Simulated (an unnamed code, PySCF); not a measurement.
# How long does CCSD(T) take for C5H8B2S?

C5H8B2S (SMILES CSB1C=CBC=C1) has 16 atoms, and is taken here as neutral and with spin multiplicity 1. A run at the CCSD(T)/def2-SVP level (156 basis functions) took 32 s in the unnamed code, on 4 threads of an Arm Neoverse V2.

Neighbour distances include: C–S 1.83 Å, B–S 1.78 Å, C–C 1.35 Å, B–C 1.55 Å. NMR calculations, run with PySCF 2.14.0 (with in-house routines). Settings: pcSseg-1 (183 functions); density fitting. Each one ran with 1 thread of an Arm Neoverse N1.
- OPBE: mean C shielding 63.3 ppm, mean H shielding 26.04 ppm, HOMO–LUMO gap 2.58 eV
- PBE0 (also field gradients and a triplet excitation): mean C shielding 56.5 ppm, mean H shielding 26.16 ppm, HOMO–LUMO gap 4.34 eV

Another geometry was used too. Neighbour distances include: C–S 1.81 Å, B–S 1.78 Å, C–C 1.35 Å, B–C 1.56 to 1.57 Å. Single points, run with the unnamed code. Each one ran with 4 threads of an Arm Neoverse V2.
- MP2 (def2-TZVPP, 371 functions; 12 frozen orbitals): 11 s; energy −642.16233 hartree, correlation energy −1.16022 hartree
- CCSD(T) (def2-SVP, 156 functions; 12 frozen orbitals): 32 s; energy −641.66260 hartree, correlation energy −1.06130 hartree

No cost ratio is given, since the runs differ in settings.

Neighbour distances include: C–S 1.83 Å, B–S 1.78 Å, C–C 1.35 Å, B–C 1.55 Å. Single point, run with the unnamed code. Settings: def2-SVP (156 functions); no search from other starts. r²SCAN-D4 took 1.8 s on 4 threads of an Arm Neoverse V2. Result: energy −642.75164 hartree.

The CCSD(T)/def2-SVP run was launched with `dft run input.yaml --threads 4 --pin off --max-ram 7830MiB --events-out events.jsonl --progress --plain --runs-dir runs`.

Times are wall-clock times, each measured once on a host shared with other jobs, which makes it rough. The unnamed code was a development build of December 2026, and later builds may differ in speed. Unless noted, its times include a search for a lower state from other starts. The results hold for the settings shown, and need not be converged.
